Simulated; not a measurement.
# What HF and r²SCAN cost for Si3H2Cl

Si3H2Cl (SMILES [SiH]=[Si]=[SiH]Cl) has 6 atoms, and is taken here as neutral and with spin multiplicity 2. A run at the r²SCAN-D4/def2-SVP level (82 basis functions) needed 15 s, on 1 thread of an Intel Xeon at 2.5 GHz (Skylake/Cascade Lake). Every run below took under a minute.

Neighbour distances: Si–Cl 2.15 Å, Si–Si 2.20 to 2.22 Å, Si–H 1.48 to 1.51 Å. Single points, computed with an electronic-structure code. Settings: unrestricted. Hardware for each run: 1 thread of an Intel Xeon at 2.5 GHz (Skylake/Cascade Lake).
- r²SCAN-D4 (def2-SVP, 82 functions; no search from other starts): 15 s; energy −1329.24856 hartree
- HF (STO-3G, 38 functions): 11 s; energy −1312.39971 hartree

No ratio is drawn from the two times, since the runs differ in settings. ⟨S²⟩ of the unrestricted determinant reaches 1.75, against 0.75 for a pure spin state. A busy host probably lengthened the run of HF/STO-3G.

The r²SCAN-D4/def2-SVP run was launched with `dft run input.yaml --threads 1 --pin off --max-ram 2610MiB --events-out events.jsonl --progress --plain --runs-dir runs`.

Each time is the wall time of a single run on a shared host, where other jobs can slow it. The program was a development build of December 2026, and later builds may differ in speed. Unless noted, its times include a search for a lower state from other starts. Results belong to these settings; their convergence is not shown here.
